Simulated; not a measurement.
How long does CCSD(T) take for C2H8FNSi?

C2H8FNSi (SMILES CN([SiH3])CF) has 13 atoms, and is taken here as neutral and with spin multiplicity 1. A run at the CCSD(T)/def2-TZVPP level (278 basis functions) needed 4.8 min, on 4 threads of an Arm Neoverse V1. Every run below took under five minutes.

Neighbour distances include: Si–N 1.73 Å, C–F 1.41 Å, C–N 1.40 to 1.45 Å, Si–H 1.48 to 1.49 Å. Single points, run with an electronic-structure code. Hardware for each run: 4 threads of an Arm Neoverse V1.

Method     Basis                       Energy (hartree)  Correlation energy (hartree)  HOMO–LUMO gap (eV)  Dipole (D)  Wall time  Notes
PBE-D4     def2-TZVPP (278 functions)  −524.80391        –                             5.50                1.65        3.1 s      also forces
r²SCAN-D4  def2-TZVPP (278 functions)  −525.07636        –                             6.19                1.70        6.0 s      also forces
B3LYP-D4   def2-TZVPP (278 functions)  −525.27070        –                             7.25                1.73        6.0 s      also forces
PBE0-D4    def2-TZVPP (278 functions)  −524.85063        –                             7.69                –           3.6 s
ωB97X-V    def2-TZVPP (278 functions)  −525.10866        –                             12.06               –           9.5 s
B2PLYP     def2-TZVPP (278 functions)  −524.93029        –                             –                   –           7.0 s      9 frozen orbitals
MP2        def2-QZVPP (538 functions)  −524.35601        −1.00632                      –                   –           33 s       9 frozen orbitals
CCSD(T)    def2-TZVPP (278 functions)  −524.34780        −1.01829                      –                   –           4.8 min    9 frozen orbitals

With matching settings and hardware, r²SCAN-D4/def2-TZVPP took about 2.0 times as long as PBE-D4/def2-TZVPP, and B3LYP-D4/def2-TZVPP about 2.0 times. No ratio to PBE-D4/def2-TZVPP is drawn for the other higher levels, since the runs differ in settings.

The CCSD(T)/def2-TZVPP run was launched with:
    dft run in.yaml --threads 4 --pin off --events-out ev --progress --plain --max-ram 10444MiB

Times are wall-clock times, each measured once on a host shared with other jobs, which makes it rough. The program was a development build of December 2026, and later builds may differ in speed. Unless noted, its times include a search for a lower state from other starts. Results belong to these settings; their convergence is not shown here.
